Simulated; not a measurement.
# CH4FNO2: results and run times by method

CH4FNO2 has 9 atoms, and is taken here as neutral and with spin multiplicity 1. A run at the CCSD(T)/def2-TZVPP level (211 basis functions) finished in 88 s, on 4 threads of an Arm Neoverse V1.

Neighbour distances include: C–O 1.22 to 1.34 Å, C–N 1.33 Å, F–H 0.96 Å, O–H 0.97 Å. No bond of normal length joins CH3NO2 and HF, which come within 1.58 Å. The geometry need not be a minimum. Single points, run with an electronic-structure code. Each one ran with 4 threads of an Arm Neoverse V1.

| Method | Basis | Energy (hartree) | Correlation energy (hartree) | HOMO–LUMO gap (eV) | Wall time | Notes |
| --- | --- | --- | --- | --- | --- | --- |
| BLYP-D4 | def2-TZVPP (211 functions) | −345.71786 | – | – | 1.4 s |  |
| PBE-D4 | def2-TZVPP (211 functions) | −345.41150 | – | – | 1.4 s |  |
| B97M-V | def2-TZVPP (211 functions) | −345.67076 | – | – | 4.5 s |  |
| r²SCAN-D4 | def2-TZVPP (211 functions) | −345.60327 | – | – | 2.7 s |  |
| HF | STO-3G (29 functions) | −339.12956 | – | – | 0.10 s |  |
| B3LYP-D4 | def2-TZVPP (211 functions) | −345.77749 | – | – | 1.9 s |  |
| PBE0-D4 | def2-TZVPP (211 functions) | −345.40930 | – | 9.48 | 1.8 s |  |
| ωB97M-V | def2-TZVPP (211 functions) | −345.66300 | – | – | 5.5 s |  |
| B2PLYP | def2-TZVPP (211 functions) | −345.54311 | – | – | 3.4 s | 5 frozen orbitals |
| MP2 | def2-QZVPP (405 functions) | −345.22928 | −1.19762 | – | 13 s | 5 frozen orbitals |
| RPA@PBE | def2-TZVPP (211 functions) | −345.63654 | −1.68141 | – | 3.3 s | 5 frozen orbitals |
| CCSD(T) | def2-TZVPP (211 functions) | −345.17389 | −1.15771 | – | 88 s | 5 frozen orbitals |

With matching settings and hardware, B2PLYP/def2-TZVPP took about 2.5 times as long as PBE-D4/def2-TZVPP, RPA@PBE/def2-TZVPP about 2.5 times and CCSD(T)/def2-TZVPP about 65 times. No ratio to PBE-D4/def2-TZVPP is drawn for MP2/def2-QZVPP, since the runs differ in settings.

The CCSD(T)/def2-TZVPP run was launched with `dft run in.yaml --threads 4 --pin off --events-out ev --progress --plain --max-ram 9574MiB`.

Each time is the wall time of a single run on a shared host, where other jobs can slow it. The program was a development build of December 2026, and later builds may differ in speed. Unless noted, its times include a search for a lower state from other starts. Results belong to these settings; their convergence is not shown here.
